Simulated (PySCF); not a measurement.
# What PBE and B3LYP cost for C15H15NO2

C15H15NO2 (SMILES O=C(NCCc1ccccc1)c1ccccc1O) has 33 atoms, and is taken here as neutral and with spin multiplicity 1. An NMR calculation at the B3LYP/pcSseg-1 level (381 basis functions) needed 10 min in PySCF, on 1 thread of an Intel Xeon Platinum 8259CL (Cascade Lake).

Neighbour distances include: C–O 1.23 to 1.34 Å, C–N 1.35 to 1.44 Å, C–C 1.38 to 1.54 Å, O–H 0.99 Å. NMR calculations, computed with PySCF 2.14.0 (with in-house routines). Settings: pcSseg-1 (381 functions); density fitting. Each run used 1 thread of an Intel Xeon Platinum 8259CL (Cascade Lake).

| Method | Mean C shielding (ppm) | Mean H shielding (ppm) | HOMO–LUMO gap (eV) | Wall time |
| --- | --- | --- | --- | --- |
| PBE | 59.4 | 25.09 | 3.48 | 12 min |
| B3LYP | 55.8 | 25.30 | 4.96 | 10 min |
| PBE0 | 61.6 | 25.09 | 5.35 | 7.9 min |

No ratio to PBE is drawn for B3LYP or PBE0, because of possibly different loads on the hosts. A busy host probably lengthened the runs of PBE, B3LYP and PBE0.

Each time is the wall time of a single run on a shared host, where other jobs can slow it. The results hold for the settings shown, and need not be converged.
